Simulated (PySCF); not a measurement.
# How long does B3LYP take for C4H8BN?

C4H8BN (SMILES C#CCNBC) has 14 atoms, and is taken here as neutral and with spin multiplicity 1. An NMR calculation at the B3LYP/pcSseg-1 level (142 basis functions) took 11 s in PySCF, on 1 thread of an Arm Neoverse V1. Every run below took under a minute.

Neighbour distances include: C–N 1.44 Å, C–C 1.21 to 1.46 Å, B–N 1.40 Å, B–C 1.57 Å. NMR calculations, run with PySCF 2.14.0 (with in-house routines). Settings: pcSseg-1 (142 functions); density fitting. Each one ran with 1 thread of an Arm Neoverse V1.

| Method | Mean C shielding (ppm) | Mean H shielding (ppm) | HOMO–LUMO gap (eV) | Wall time |
| --- | --- | --- | --- | --- |
| KT2 | 134.3 | 28.62 | 6.00 | 18 s |
| PBE | 128.0 | 28.65 | 5.99 | 18 s |
| B3LYP | 127.5 | 28.92 | 7.79 | 11 s |
| PBE0 | 131.8 | 28.76 | 8.26 | 11 s |
| mPW1PW91 | 131.2 | 28.83 | 8.28 | 11 s |

At the same numerical settings on the same kind of machine, PBE0 took about 0.61 times as long as PBE. A ratio under one can come from fewer iterations or a quieter host. No ratio to PBE is drawn for B3LYP, because of possibly different loads on the hosts.

Times are wall-clock times, each measured once on a shared host, where other jobs can slow it. Results belong to these settings; their convergence is not shown here.
